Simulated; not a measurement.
The cost of calculations on MgZnSiO

MgZnSiO (SMILES [O]1[Si][Mg][Zn]1) has 4 atoms, and is taken here as neutral and with spin multiplicity 1. A run at the CCSD(T)/def2-TZVP level (148 basis functions) took 2.1 min, on 1 thread of an Arm Neoverse V1.

Neighbour distances: Mg–Zn 2.83 Å, Zn–O 2.12 Å, Mg–Si 2.99 Å, Si–O 1.58 Å. Single points, run with an electronic-structure code. Hardware for each run: 1 thread of an Arm Neoverse V1.

Method   Basis                       Energy (hartree)  Correlation energy (hartree)  HOMO–LUMO gap (eV)  Dipole (D)  Wall time  Notes
PBE0     def2-TZVPD (169 functions)  −2343.68555       –                             2.78                2.23        15 s       also forces
CCSD(T)  def2-TZVP (148 functions)   −2342.41302       −1.17382                      –                   –           2.1 min    12 frozen orbitals

No ratio is drawn from the two times, since the runs differ in settings.

Another geometry was used too. Neighbour distances: Mg–Zn 2.76 Å, Zn–O 2.26 Å, Mg–Si 2.51 Å, Si–O 1.54 Å. Single point, run with an electronic-structure code. Settings: def2-SVP (81 functions); no search from other starts. r²SCAN-D4 took 2.7 s on 1 thread of an Arm Neoverse V1. Result: energy −2343.59518 hartree.

The CCSD(T)/def2-TZVP run was launched with:
    dft run input.yaml --threads 1 --pin off --max-ram 2610MiB --events-out events.jsonl --progress --plain --runs-dir runs

Each time is the wall time of a single run on a host shared with other jobs, which makes it rough. The program was a development build of December 2026, and later builds may differ in speed. Unless noted, its times include a search for a lower state from other starts. Results belong to these settings; their convergence is not shown here.
